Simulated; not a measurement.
# C22H15F9O6S4: results and run times by method

C22H15F9O6S4 (SMILES O=S(=O)([C-](S(=O)(=O)C(F)(F)F)S(=O)(=O)C(F)(F)F)C(F)(F)F.c1ccc([S+](c2ccccc2)c2ccccc2)cc1) has 56 atoms, and is taken here as neutral and with spin multiplicity 1. A run at the RPA@PBE/def2-SVP level (665 basis functions) took 11 s, on one NVIDIA H100 GPU and 4 threads of an AMD EPYC 7R13 (Zen 3), building on an earlier run. Every run below took under a minute.

Neighbour distances include: S–O 1.47 to 1.50 Å, C–S 1.73 to 1.93 Å, C–F 1.33 to 1.35 Å, C–C 1.40 to 1.41 Å. No bond of normal length joins C4F9O6S3 and C18H15S, which come within 2.08 Å. Single points, computed with an electronic-structure code. Settings: no search from other starts; started from an earlier run. Hardware for each run: one NVIDIA H100 GPU and 4 threads of an AMD EPYC 7R13 (Zen 3).

| Method | Basis | Energy (hartree) | Correlation energy (hartree) | HOMO–LUMO gap (eV) | Dipole (D) | Wall time | Notes |
| --- | --- | --- | --- | --- | --- | --- | --- |
| PBE-D4 | def2-TZVP (1385 functions) | −3787.98018 | – | 3.04 | – | 8.0 s | density fitting |
| r²SCAN-D4 | def2-SVP (665 functions) | −3786.52654 | – | 3.45 | 15.46 | 8.0 s | density fitting; also forces |
| HSE06-D4 | def2-SVP (665 functions) | −3784.74401 | – | 4.51 | – | 6.5 s | density fitting |
| PBE0-D4 | def2-TZVP (1385 functions) | −3788.08480 | – | 5.28 | – | 15 s | density fitting |
| ωB97M-V | def2-SVP (665 functions) | −3786.92648 | – | 9.50 | – | 12 s | density fitting |
| MP2 | def2-SVP (665 functions) | −3779.64593 | −6.24290 | – | – | 8.0 s | 57 frozen orbitals |
| RPA@PBE | def2-SVP (665 functions) | −3782.32136 | −9.32902 | – | – | 11 s | 57 frozen orbitals |

No ratio to PBE-D4/def2-TZVP is drawn for the higher levels, because of different settings or a start from an earlier run.

The RPA@PBE/def2-SVP run was launched with `dft run in.yaml --threads 4 --pin off --events-out ev --progress --plain --max-ram 46080MiB --backend cuda --devices 0, --max-vram 37GiB`.

Each time is the wall time of a single run on a shared host, where other jobs can slow it. Other jobs may have used the GPU too. The program was a development build of December 2026, and later builds may differ in speed. Results belong to these settings; their convergence is not shown here.
